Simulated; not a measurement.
# How long does r²SCAN take for CH6B2Si?

CH6B2Si (SMILES BC1B[SiH2]1) has 10 atoms, and is taken here as neutral and with spin multiplicity 1. A run at the r²SCAN-D4/def2-SVP level (90 basis functions) took 6.0 s, on 1 thread of an AMD EPYC (Zen 3). Every run below took under ten seconds.

Neighbour distances include: Si–C 2.06 Å, B–Si 1.90 Å, B–C 1.52 to 1.53 Å, Si–H 1.46 to 1.47 Å. Single points, run with an electronic-structure code. Hardware for each run: 1 thread of an AMD EPYC (Zen 3).

| Method | Basis | Energy (hartree) | Wall time | Notes |
| --- | --- | --- | --- | --- |
| r²SCAN-D4 | def2-SVP (90 functions) | −380.57156 | 6.0 s | no search from other starts |
| HF | STO-3G (30 functions) | −375.14726 | 0.94 s |  |

No cost ratio is given, since the runs differ in settings.

The r²SCAN-D4/def2-SVP run was launched with `dft run input.yaml --threads 1 --pin off --max-ram 2610MiB --events-out events.jsonl --progress --plain --runs-dir runs`.

Times are wall-clock times, each measured once on a host shared with other jobs, which makes it rough. The program was a development build of December 2026, and later builds may differ in speed. Unless noted, its times include a search for a lower state from other starts. The results hold for the settings shown, and need not be converged.
